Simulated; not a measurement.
# Timings for Ti8HO15: PBE, r²SCAN and more

The system is a supercell of composition Ti8HO15. A run at the r²SCAN level (24 atoms, 1×1×1 shifted k mesh) finished in 14 s, on 8 threads of an Arm Neoverse V1. Every run below took under a minute.

Cell: 24 atoms, edges of 7.597, 7.597 and 5.545 Å, angles of 110°, 110° and 90°, 11.67 Å³ per atom. Single points with forces, computed with an electronic-structure code. Settings: a 1×1×1 shifted k mesh; spin-polarised; total moment held. Each one ran with 8 threads of an Arm Neoverse V1.
- LDA (plane waves to 420 eV with PAW (an earlier set)): 6.4 s; gap 0.19 eV, net moment 1.00 μB
- PBE (plane waves to 550 eV with PAW (an earlier set)): 5.8 s; gap 0.29 eV, largest force 0.026 eV/Å, net moment 1.00 μB
- r²SCAN (plane waves to 500 eV with PAW (an earlier set)): 14 s; gap 0.33 eV, largest force 0.142 eV/Å, net moment 1.00 μB

No ratio to PBE is drawn for r²SCAN, since the runs differ in settings.

The r²SCAN run was launched with `dft run input.yaml --threads 8 --pin off --max-ram 19783MiB --backend cpu --events-out ev --progress --plain --runs-dir out`.

Times are wall-clock times, each measured once on a host shared with other jobs, which makes it rough. The times of the program are those of a development build of December 2026. With spin, its times can include a search for a lower state. Gaps lie between the cell's highest filled and lowest empty level on the k mesh. The 1×1×1 mesh is coarse, and a denser one would cost more. Some runs may not have reached the lowest state. Results belong to these settings; their convergence is not shown here.
